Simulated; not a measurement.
# How long does MP2 take for H2SO?

H2SO (SMILES OS) has 4 atoms, and is taken here as neutral and with spin multiplicity 1. A geometry optimisation at the MP2/def2-TZVPP level (101 basis functions) needed 9.0 s, on 2 threads of an Intel Xeon Platinum 8259CL (Cascade Lake).

Neighbour distances at the start: S–O 1.66 Å, S–H 1.35 Å, O–H 0.96 Å. Geometry optimisations, run with an electronic-structure code.
- PBE-D4 (def2-TZVPP, 101 functions): 4.7 s on 2 threads of an Arm Neoverse V1; energy −474.38769 hartree, dipole 1.65 D
- r²SCAN-D4 (def2-TZVPP, 101 functions): 8.4 s on 2 threads of an Arm Neoverse V1; energy −474.56851 hartree, dipole 1.70 D
- B3LYP-D4 (def2-TZVPP, 101 functions): 5.7 s on 2 threads of an Arm Neoverse V1; energy −474.65780 hartree, dipole 1.68 D
- B2PLYP (def2-TZVPP, 101 functions; 6 frozen orbitals): 14 s on 2 threads of an Arm Neoverse V1; energy −474.45879 hartree
- MP2 (def2-TZVPP, 101 functions; 6 frozen orbitals): 9.0 s on 2 threads of an Intel Xeon Platinum 8259CL (Cascade Lake); energy −473.99525 hartree, correlation energy −0.42328 hartree
- CCSD(T) (cc-pV(T+d)Z; 6 frozen orbitals): 29 s on 2 threads of an AMD EPYC 9R45 (Zen 5); energy −474.03782 hartree, correlation energy −0.46325 hartree

No ratio to PBE-D4/def2-TZVPP is drawn for the higher levels, because of different hardware or settings or possibly different numbers of steps.

The MP2/def2-TZVPP run was launched with `dft run input.yaml --threads 2 --pin off --max-ram 5120MiB --backend cpu --events-out ev --progress --plain --runs-dir out`.

Each time is the wall time of a single run on a host shared with other jobs, which makes it rough. The times of the program are those of a development build of December 2026. Unless noted, its times include a search for a lower state from other starts. Results belong to these settings; their convergence is not shown here.
